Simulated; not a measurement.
# C2HFIn at 2 levels of theory: results, times and hardware

C2HFIn (SMILES FC#[C][InH]) has 5 atoms, and is taken here as neutral and with spin multiplicity 2. A run at the r²SCAN-D4/def2-SVP level (73 basis functions) finished in 4.5 s, on 1 thread of an Arm Neoverse V1. Every run below took under ten seconds.

Neighbour distances: In–C 2.30 Å, C–F 1.30 Å, C–C 1.20 Å, In–H 2.11 Å. Single points, run with an electronic-structure code. Settings: unrestricted. Hardware for each run: 1 thread of an Arm Neoverse V1.
- r²SCAN-D4 (def2-SVP, 73 functions; no search from other starts; core potential): 4.5 s; energy −366.47174 hartree
- HF (STO-3G, 43 functions): 2.5 s; energy −5856.11926 hartree

No ratio is drawn from the two times, since the runs differ in settings.

The r²SCAN-D4/def2-SVP run was launched with `dft run input.yaml --threads 1 --pin off --max-ram 2610MiB --events-out events.jsonl --progress --plain --runs-dir runs`.

Each time is the wall time of a single run on a host shared with other jobs, which makes it rough. The times of the program are those of a development build of December 2026. Unless noted, its times include a search for a lower state from other starts. The results hold for the settings shown, and need not be converged.
